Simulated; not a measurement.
# Timings for C4H4N2O2S: r²SCAN, CCSD(T) and more

C4H4N2O2S (SMILES Cc1nc(C(=O)O)ns1) has 13 atoms, and is taken here as neutral and with spin multiplicity 1. A run at the CCSD(T)/def2-SVP level (150 basis functions) took 54 s, on 4 threads of an Arm Neoverse V1. Every run below took under a minute.

Neighbour distances include: N–S 1.66 Å, C–S 1.76 Å, C–O 1.20 to 1.34 Å, C–N 1.30 to 1.37 Å. Single points, computed with an electronic-structure code. Each run used 4 threads of an Arm Neoverse V1.
- MP2 (def2-TZVPP, 346 functions; 13 frozen orbitals): 14 s; energy −811.79894 hartree, correlation energy −1.66458 hartree
- CCSD(T) (def2-SVP, 150 functions; 13 frozen orbitals): 54 s; energy −810.93343 hartree, correlation energy −1.42781 hartree

No ratio is drawn from the two times, since the runs differ in settings.

Another geometry was used too. Neighbour distances include: N–S 1.62 Å, C–S 1.76 Å, C–O 1.20 to 1.33 Å, C–N 1.29 to 1.35 Å. Single point, computed with an electronic-structure code. Settings: def2-SVP (150 functions); no search from other starts. r²SCAN-D4 took 2.2 s on 4 threads of an Arm Neoverse V1. Result: energy −812.31251 hartree.

The CCSD(T)/def2-SVP run was launched with `dft run input.yaml --threads 4 --pin off --max-ram 7830MiB --events-out events.jsonl --progress --plain --runs-dir runs`.

Times are wall-clock times, each measured once on a host shared with other jobs, which makes it rough. The times of the program are those of a development build of December 2026. Unless noted, its times include a search for a lower state from other starts. The results hold for the settings shown, and need not be converged.
